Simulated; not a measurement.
C7H5FO at 3 levels of theory: results, times and hardware

C7H5FO (SMILES CC#CC1C(=O)C=C1F) has 14 atoms, and is taken here as neutral and with spin multiplicity 1. A run at the CCSD(T)/def2-SVP level (151 basis functions) took 2.4 min, on 2 threads of an Intel Xeon at 2.5 GHz (Skylake/Cascade Lake). Every run below took under five minutes.

Neighbour distances: C–F 1.31 Å, C–O 1.21 Å, C–C 1.23 to 1.62 Å, C–H 1.10 to 1.11 Å. Single points, computed with an electronic-structure code. Each run used 2 threads of an Intel Xeon at 2.5 GHz (Skylake/Cascade Lake).

Method   Basis                       Energy (hartree)  Correlation energy (hartree)  Wall time  Notes
MP2      def2-TZVPP (349 functions)  −443.89725        −1.56108                      50 s       9 frozen orbitals
CCSD(T)  def2-SVP (151 functions)    −443.17917        −1.35760                      2.4 min    9 frozen orbitals

No cost ratio is given, since the runs differ in settings.

Another geometry was used too. Neighbour distances: C–F 1.32 Å, C–O 1.19 Å, C–C 1.20 to 1.57 Å, C–H 1.07 to 1.09 Å. Single point, computed with an electronic-structure code. Settings: def2-SVP (151 functions); no search from other starts. r²SCAN-D4 took 6.6 s on 2 threads of an Intel Xeon at 2.5 GHz (Skylake/Cascade Lake). Result: energy −444.12405 hartree, HOMO–LUMO gap 3.74 eV.

The CCSD(T)/def2-SVP run was launched with:
    dft run input.yaml --threads 2 --pin off --max-ram 5220MiB --events-out events.jsonl --progress --plain --runs-dir runs

Each time is the wall time of a single run on a host shared with other jobs, which makes it rough. The program was a development build of December 2026, and later builds may differ in speed. Unless noted, its times include a search for a lower state from other starts. The results hold for the settings shown, and need not be converged.
